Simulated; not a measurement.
# The cost of calculations on C5H3NO

C5H3NO (SMILES N#Cc1ccoc1) has 10 atoms, and is taken here as neutral and with spin multiplicity 1. A geometry optimisation at the B3LYP-D4/def2-TZVPP level (259 basis functions) took 71 s, on 4 threads of an Intel Xeon at 2.5 GHz (Skylake/Cascade Lake). Every run below took under five minutes.

Neighbour distances at the start: C–O 1.35 to 1.37 Å, C–N 1.17 Å, C–C 1.37 to 1.45 Å, C–H 1.09 Å. Geometry optimisations, computed with an electronic-structure code.
- PBE-D4 (def2-SVP, 113 functions): 14 s on 4 threads of an Intel Xeon at 2.5 GHz (Skylake/Cascade Lake); energy −321.66549 hartree, dipole 3.86 D
- r²SCAN-D4 (def2-TZVPP, 259 functions): 61 s on 4 threads of an Intel Xeon at 2.5 GHz (Skylake/Cascade Lake); energy −322.21695 hartree, dipole 4.15 D
- HF (6-31G*, 111 functions): 24 s on 4 threads of an Intel Xeon at 2.5 GHz (Skylake/Cascade Lake); energy −320.36076 hartree, dipole 4.04 D
- B3LYP-D4 (def2-TZVPP, 259 functions): 71 s on 4 threads of an Intel Xeon at 2.5 GHz (Skylake/Cascade Lake); energy −322.40795 hartree, dipole 4.05 D
- PBE0-D4 (def2-TZVPP, 259 functions): 15 s on 4 threads of an AMD EPYC 9R45 (Zen 5); energy −322.02570 hartree, dipole 4.10 D

No ratio to PBE-D4/def2-SVP is drawn for r²SCAN-D4/def2-TZVPP, B3LYP-D4/def2-TZVPP or PBE0-D4/def2-TZVPP, since the runs differ in hardware or settings.

The B3LYP-D4/def2-TZVPP run was launched with `dft run input.yaml --threads 4 --pin off --max-ram 10240MiB --backend cpu --events-out ev --progress --plain --runs-dir out`.

Each time is the wall time of a single run on a host shared with other jobs, which makes it rough. The times of the program are those of a development build of December 2026. Unless noted, its times include a search for a lower state from other starts. Results belong to these settings; their convergence is not shown here.
